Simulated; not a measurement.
# NbSn2: results and run times by method

The system is a crystal of composition NbSn2. A relaxation of cell and atoms at the r²SCAN level (12 atoms, 4×4×4 k mesh) finished in 92 s, on 4 threads of an Intel Xeon Platinum 8375C (Ice Lake).

Starting cell: 12 atoms, space group Fddd, edges of 5.589, 9.897 and 5.644 Å, angles of 98°, 60.3° and 106.4°, 21.69 Å³ per atom. Relaxations of cell and atoms, computed with an electronic-structure code. Settings: a 4×4×4 k mesh; no spin polarisation. Hardware for each run: 4 threads of an Intel Xeon Platinum 8375C (Ice Lake).

| Method | Basis | Relaxed volume (Å³/atom) | Gap (eV) | Wall time |
| --- | --- | --- | --- | --- |
| PBE | PAW, 420 eV | 22.84 | none | 54 s |
| PBEsol | PAW, 420 eV | 21.93 | none | 46 s |
| r²SCAN | PAW, 500 eV | 22.57 | none | 92 s |

No ratio to PBE is drawn for r²SCAN, since the runs differ in settings.

The r²SCAN run was launched with `dft run input.yaml --threads 4 --pin off --max-ram 10240MiB --backend cpu --events-out ev --progress --plain --runs-dir out`.

Each time is the wall time of a single run on a host shared with other jobs, which makes it rough. The times of the program are those of a development build of December 2026. Results belong to these settings; their convergence is not shown here.
